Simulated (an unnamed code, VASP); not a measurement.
GaAl31O48 at 3 levels of theory: results, times and hardware

The system is a supercell of composition GaAl31O48 with a charge of −1 per cell. A run at the HSE06 level (80 atoms, 1×1×1 k mesh) finished in 2.8 min in the unnamed code, on 8 threads of an AMD EPYC 7R43 (Zen 3), building on an earlier run.

Cell: 80 atoms, edges of 10.361 Å, angles of 55.3°, 8.76 Å³ per atom. Single points with forces, computed with the unnamed code. Settings: spin-polarised; total moment held. Hardware for each run: 8 threads of an AMD EPYC 7R43 (Zen 3).

Method  Basis                         k mesh         Gap (eV)  Largest force (eV/Å)  Net moment (μB)  Wall time  Notes
PBE     PAW (an earlier set), 420 eV  2×2×2 shifted  none      1.036                 1.00             2.0 min    started from an earlier run; also populations, field gradients and analysis of states
r²SCAN  PAW (an earlier set), 500 eV  1×1×1          0.29      0.282                 1.00             21 s
HSE06   PAW (an earlier set), 420 eV  1×1×1          0.67      0.358                 1.00             2.8 min    started from an earlier run; also populations, field gradients and analysis of states

No ratio to PBE is drawn for r²SCAN or HSE06, since the runs differ in settings. At one k point in this cell, the results of HSE06 may be off.

The cell is the same as above. Single points with forces, stress and populations, computed with VASP 6.6.1. Settings: a 1×1×1 k mesh; spin-polarised; total moment held. Hardware for each run: one NVIDIA H100 GPU and 1 MPI rank on an AMD EPYC 7R13 (Zen 3).

Method  Basis                      Largest force (eV/Å)  Net moment (μB)
PBE     PAW (Al, Ga_d, O), 520 eV  0.043                 1.00
r²SCAN  PAW (Al, Ga_d, O), 580 eV  0.387                 1.00

The HSE06 run was launched with:
    dft run input.yaml --threads 8 --pin off --max-ram 18841MiB --backend cpu --events-out ev --progress --plain --runs-dir out

Times are wall-clock times, each measured once on a host shared with other jobs, which makes it rough. Other jobs may have used the GPU too. The times of the unnamed code are those of a development build of December 2026. With spin, its times can include a search for a lower state. Gaps lie between the cell's highest filled and lowest empty level on the k mesh. The 1×1×1 mesh is coarse, and a denser one would cost more. The results hold for the settings shown, and need not be converged.
